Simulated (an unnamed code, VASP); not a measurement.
# BeGe2O3: results and run times by method

The system is a crystal of composition BeGe2O3. A relaxation of cell and atoms at the r²SCAN+rVV10 level (6 atoms, 10×10×10 k mesh) finished in 3.6 min in the unnamed code, on 2 threads of an Arm Neoverse V1.

Starting cell: 6 atoms, space group Immm, edges of 6.899 Å, angles of 157.7°, 148° and 39.4°, 11.01 Å³ per atom. Relaxation of cell and atoms, computed with the unnamed code. Further output: fields on a grid. Settings: plane waves to 500 eV with PAW; a 10×10×10 k mesh; no spin polarisation. r²SCAN+rVV10 took 3.6 min on 2 threads of an Arm Neoverse V1. Result: relaxed volume 10.88 Å³/atom, no gap.

The cell is the same as at the start above. Single point with forces and stress, computed with VASP 6.6.1. Settings: plane waves to 600 eV with PAW (Be, Ge_d, O); an 8×8×8 k mesh; no spin polarisation; PBEsol. Result: no gap, pressure 0.1 GPa, largest force 0.055 eV/Å.

The r²SCAN+rVV10 run was launched with `dft run input.yaml --threads 2 --pin off --max-ram 2211MiB --backend cpu --events-out ev --progress --plain --runs-dir out`.

Times are wall-clock times, each measured once on a host shared with other jobs, which makes it rough. The times of the unnamed code are those of a development build of December 2026. Results belong to these settings; their convergence is not shown here.
